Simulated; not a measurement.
# Timings for C3H9NOSi: revPBE0 and B97

C3H9NOSi has 15 atoms, and is taken here with a charge of −1 and with spin multiplicity 2. A run at the B97/def2-mTZVP level (149 basis functions) finished in 12 s, on 4 threads of an Arm Neoverse V1.

Neighbour distances include: Si–O 1.66 Å, Si–N 1.71 Å, C–O 1.42 Å, C–C 1.51 Å. Single point with forces, run with an electronic-structure code. Settings: 6-31G (76 functions); unrestricted. revPBE0-D3(BJ)-ATM took 2.4 s on 4 threads of an Arm Neoverse V1. Result: energy −538.93345 hartree.

Another geometry was used too. Neighbour distances include: Si–O 1.77 Å, Si–N 1.83 Å, C–O 1.55 Å, C–C 1.52 to 1.57 Å. The geometry need not be a minimum. Single point with forces, computed with an electronic-structure code. Settings: def2-mTZVP (149 functions); restricted open-shell; density fitting. B97 took 12 s on 4 threads of an Arm Neoverse V1. Result: energy −538.91122 hartree.

The B97/def2-mTZVP run was launched with `dft run in.yaml --threads 4 --pin off --events-out ev --progress --plain --max-ram 11315MiB`.

Each time is the wall time of a single run on a host shared with other jobs, which makes it rough. The program was a development build of December 2026, and later builds may differ in speed. Unless noted, its times include a search for a lower state from other starts. Results belong to these settings; their convergence is not shown here.
